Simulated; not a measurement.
How long does HSE06 take for HfAl15N16?

The system is a supercell of composition HfAl15N16 with a charge of +1 per cell. A run at the HSE06 level (32 atoms, 1×1×1 shifted k mesh) took 11 s, on one NVIDIA H100 GPU and 4 threads of an AMD EPYC 7R13 (Zen 3). Every run below took under a minute.

Cell: 32 atoms, edges of 6.228, 6.228 and 9.967 Å, angles of 90°, 90° and 120°, 10.46 Å³ per atom. Single points with forces, populations and analysis of states, run with an electronic-structure code. Settings: a 1×1×1 shifted k mesh; no spin polarisation; symmetry off.

Method  Basis        Gap (eV)  Largest force (eV/Å)  Wall time  Hardware
r²SCAN  PAW, 500 eV  5.33      0.113                 8.5 s      4 threads, AMD EPYC 7R13 (Zen 3)
HSE06   PAW, 420 eV  6.18      0.114                 11 s       1 × NVIDIA H100 + 4 threads, AMD EPYC 7R13 (Zen 3)

No ratio is drawn from the two times, since the runs differ in hardware and settings.

The HSE06 run was launched with:
    dft run in.yaml --threads 4 --pin off --max-ram 42750MiB --runs-dir r --events-out ev --progress --plain --backend cuda --devices 0, --max-vram 37GiB

Each time is the wall time of a single run on a host shared with other jobs, which makes it rough. Other jobs may have used the GPU too. The program was a development build of December 2026, and later builds may differ in speed. Gaps lie between the cell's highest filled and lowest empty level on the k mesh. The 1×1×1 mesh is coarse, and a denser one would cost more. Results belong to these settings; their convergence is not shown here.
